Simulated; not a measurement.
# Timings for CF6Ge: r²SCAN and PBE0

CF6Ge (SMILES F[C](F)(F)[Ge]([F])([F])[F]) has 8 atoms, and is taken here as neutral and with spin multiplicity 3, which need not be its ground state. A run at the PBE0/def2-SVPD level (196 basis functions) took 18 s, on 2 threads of an Arm Neoverse V1.

Neighbour distances: Ge–F 1.71 Å, Ge–C 1.99 Å, C–F 1.33 Å. Single point, computed with an electronic-structure code. Settings: def2-SVPD (196 functions); unrestricted. PBE0 took 18 s on 2 threads of an Arm Neoverse V1. Result: energy −2712.42862 hartree.

Another geometry was used too. Neighbour distances: Ge–F 1.71 Å, Ge–C 2.08 Å, C–F 1.32 Å. Single point, computed with an electronic-structure code. Settings: def2-SVP (130 functions); unrestricted; no search from other starts. r²SCAN-D4 took 6.3 s on 2 threads of an Arm Neoverse V1. Result: energy −2713.01106 hartree.

The PBE0/def2-SVPD run was launched with `dft run input.yaml --threads 2 --pin off --max-ram 6090MiB --events-out events.jsonl --progress --plain --runs-dir runs`.

Each time is the wall time of a single run on a shared host, where other jobs can slow it. The times of the program are those of a development build of December 2026. Unless noted, its times include a search for a lower state from other starts. Results belong to these settings; their convergence is not shown here.
